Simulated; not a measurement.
# What PBE and CCSD(T) cost for CH3BNS

CH3BNS has 7 atoms, and is taken here with a charge of −1 and with spin multiplicity 1. A run at the CCSD(T)/def2-TZVPPD level (213 basis functions) needed 93 s, on 2 threads of an Arm Neoverse V2.

Neighbour distances include: B–S 1.89 Å, C–N 1.26 Å, B–N 1.34 Å, S–H 1.34 Å. Single points, run with an electronic-structure code. Settings: def2-TZVPPD (213 functions). Each one ran with 2 threads of an Arm Neoverse V2.
- PBE-D4: 2.7 s; energy −517.46058 hartree
- r²SCAN-D4: 6.0 s; energy −517.68117 hartree
- B3LYP-D4: 4.7 s; energy −517.81718 hartree
- PBE0-D4: 4.0 s; energy −517.49366 hartree, HOMO–LUMO gap 2.94 eV
- ωB97M-V: 13 s; energy −517.70721 hartree
- CCSD(T) (8 frozen orbitals): 93 s; energy −517.04289 hartree, correlation energy −0.72142 hartree

With matching settings and hardware, r²SCAN-D4 took about 2.3 times as long as PBE-D4, ωB97M-V about 4.9 times and CCSD(T) about 35 times. The highest filled level lies above zero in at least one run, where the extra charge is then held only by the finite basis.

The CCSD(T) run was launched with `dft run in.yaml --threads 2 --pin off --events-out ev --progress --plain --max-ram 4352MiB`.

Times are wall-clock times, each measured once on a shared host, where other jobs can slow it. The times of the program are those of a development build of December 2026. Unless noted, its times include a search for a lower state from other starts. Results belong to these settings; their convergence is not shown here.
